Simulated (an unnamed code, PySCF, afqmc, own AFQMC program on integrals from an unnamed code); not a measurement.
Timings for CH3N: PBE, CCSDT(Q) and more

CH3N has 5 atoms, and is taken here as neutral and with spin multiplicity 1. A run at the CCSDT(Q)/cc-pVTZ level (102 basis functions) finished in 5.5 s in the unnamed code, on one NVIDIA H100 GPU and 2 threads of an AMD EPYC 7R13 (Zen 3).

Neighbour distances: C–N 1.30 Å, N–H 1.01 to 1.02 Å, C–H 1.11 Å. Single points, computed with the unnamed code.

Method    Basis                       Energy (hartree)  Correlation energy (hartree)  HOMO–LUMO gap (eV)  Wall time  Hardware                                            Notes
PBE       cc-pVTZ (102 functions)     −94.48617         –                             2.98                0.70 s     1 thread, AMD EPYC 7R13 (Zen 3)
r²SCAN    cc-pVTZ (102 functions)     −94.54856         –                             –                   1.2 s      1 thread, AMD EPYC 7R13 (Zen 3)
HF        cc-pVTZ (102 functions)     −94.01817         –                             –                   1.2 s      1 thread, AMD EPYC 7R13 (Zen 3)                     unrestricted
B3LYP     cc-pVTZ (102 functions)     −94.61397         –                             –                   0.79 s     1 thread, AMD EPYC 7R13 (Zen 3)
PBE0      cc-pVTZ (102 functions)     −94.49210         –                             5.62                0.79 s     1 thread, AMD EPYC 7R13 (Zen 3)
ωB97M-V   cc-pVTZ (102 functions)     −94.56588         –                             10.37               2.4 s      1 thread, AMD EPYC 7R13 (Zen 3)
B2PLYP    cc-pVTZ (102 functions)     −94.52780         –                             –                   1.3 s      1 thread, AMD EPYC 7R13 (Zen 3)                     2 frozen orbitals
RPA@PBE   cc-pVTZ (102 functions)     −94.60066         −0.60366                      –                   1.3 s      1 thread, AMD EPYC 7R13 (Zen 3)                     2 frozen orbitals
CCSD(T)   cc-pVTZ (102 functions)     −94.41541         −0.39723                      –                   2.3 s      1 thread, AMD EPYC 7R13 (Zen 3)                     2 frozen orbitals
CCSD(T)   def2-QZVPP (204 functions)  −94.44500         −0.41841                      –                   2.3 s      1 × NVIDIA H100 + 1 thread, AMD EPYC 7R13 (Zen 3)   2 frozen orbitals
CCSDT(Q)  cc-pVTZ (102 functions)     −94.41667         −0.39849                      –                   5.5 s      1 × NVIDIA H100 + 2 threads, AMD EPYC 7R13 (Zen 3)  2 frozen orbitals

At the same numerical settings on the same kind of machine, B2PLYP/cc-pVTZ took about 1.1 times as long as r²SCAN/cc-pVTZ, RPA@PBE/cc-pVTZ about as long and CCSD(T)/cc-pVTZ about 1.9 times. No ratio to r²SCAN/cc-pVTZ is drawn for some of the others, because of different hardware or settings or a very short run. CCSDT(Q)/cc-pVTZ lies 1.26 millihartree below CCSD(T)/cc-pVTZ.

The geometry is the same as above. Single points, run with afqmc (an in-house AFQMC program). Settings: 12 correlated electrons; integrals made beforehand.

Method    Basis                    Energy (hartree)  Hardware                                            Notes
AFQMC/HF  cc-pVDZ (43 functions)   −94.31577         1 thread, Intel Xeon 6975P-C (Granite Rapids)       phaseless, with the HF trial state; statistical error 2.61 millihartree
AFQMC/HF  cc-pVTZ (102 functions)  −94.41757         1 × NVIDIA H100 + 2 threads, AMD EPYC 7R13 (Zen 3)  phaseless, with the HF trial state; statistical error 1.36 millihartree

Another geometry was used too. Neighbour distances: C–N 1.31 Å, N–H 1.02 to 1.03 Å, C–H 1.11 Å. Single points, run with PySCF 2.14.0 (with in-house routines). Settings: ma-def2-TZVP (88 functions).

Method         Energy (hartree)  Correlation energy (hartree)  HOMO–LUMO gap (eV)  Dipole (D)  Hardware                   Notes
PBE-D3(BJ)     −94.49170         –                             2.94                3.58        1 thread, Arm Neoverse V2  density fitting
r²SCAN-D3(BJ)  −94.55093         –                             3.53                3.59        1 thread, Arm Neoverse V2  density fitting
HF             −94.01984         –                             10.61               3.44        1 thread, Arm Neoverse N1  density fitting
PBE0-D3(BJ)    −94.49635         –                             5.50                3.58        1 thread, Arm Neoverse V2  density fitting
MP2            −94.37122         −0.35136                      –                   –           1 thread, Arm Neoverse N1  2 frozen orbitals
CCSD(T)        −94.40927         −0.38941                      –                   –           1 thread, Arm Neoverse N1  2 frozen orbitals

No ratio to PBE-D3(BJ) is drawn for the higher levels, because of different hardware or settings or a very short run. MP2 gives 90 % of the correlation energy of CCSD(T).

The CCSDT(Q)/cc-pVTZ run was launched with:
    dft run in.yaml --threads 2 --pin off --events-out ev --progress --plain --max-ram 23808MiB --backend cuda --devices 0, --max-vram 18GiB

Each time is the wall time of a single run on a shared host, where other jobs can slow it. Other jobs may have used the GPU too. The unnamed code was a development build of December 2026, and later builds may differ in speed. Unless noted, its times include a search for a lower state from other starts. Results belong to these settings; their convergence is not shown here.
